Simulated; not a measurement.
# Timings for C8H12Hf: PBE, RPA@PBE and more

C8H12Hf has 21 atoms, and is taken here as neutral and with spin multiplicity 1. A run at the RPA@PBE/def2-TZVP level (360 basis functions) finished in 25 s, on 4 threads of an Arm Neoverse V2, building on an earlier run. Every run below took under a minute.

Neighbour distances: Hf–C 2.19 to 2.79 Å, C–C 1.34 Å, C–H 1.10 to 1.11 Å. Single points, computed with an electronic-structure code. Settings: def2-TZVP (360 functions); no search from other starts; core potential; started from an earlier run. Each one ran with 4 threads of an Arm Neoverse V2.

| Method | Energy (hartree) | Correlation energy (hartree) | HOMO–LUMO gap (eV) | Wall time | Notes |
| --- | --- | --- | --- | --- | --- |
| PBE-D4 | −359.68897 | – | 4.20 | 6.0 s |  |
| r²SCAN-D4 | −359.91862 | – | 4.66 | 15 s | also forces |
| BHLYP-D4 | −359.79729 | – | 8.47 | 12 s |  |
| PBE0-D4 | −359.68976 | – | 6.39 | 11 s |  |
| ωB97X-V | −359.96642 | – | 10.87 | 26 s |  |
| MP2 | −358.97266 | −1.56900 | – | 13 s | 8 frozen orbitals |
| RPA@PBE | −359.84246 | −2.54164 | – | 25 s | 8 frozen orbitals |

No ratio to PBE-D4 is drawn for the higher levels, because of different settings or a start from an earlier run.

The RPA@PBE run was launched with `dft run in.yaml --threads 4 --pin off --events-out ev --progress --plain --max-ram 4787MiB`.

Times are wall-clock times, each measured once on a shared host, where other jobs can slow it. The program was a development build of December 2026, and later builds may differ in speed. The results hold for the settings shown, and need not be converged.
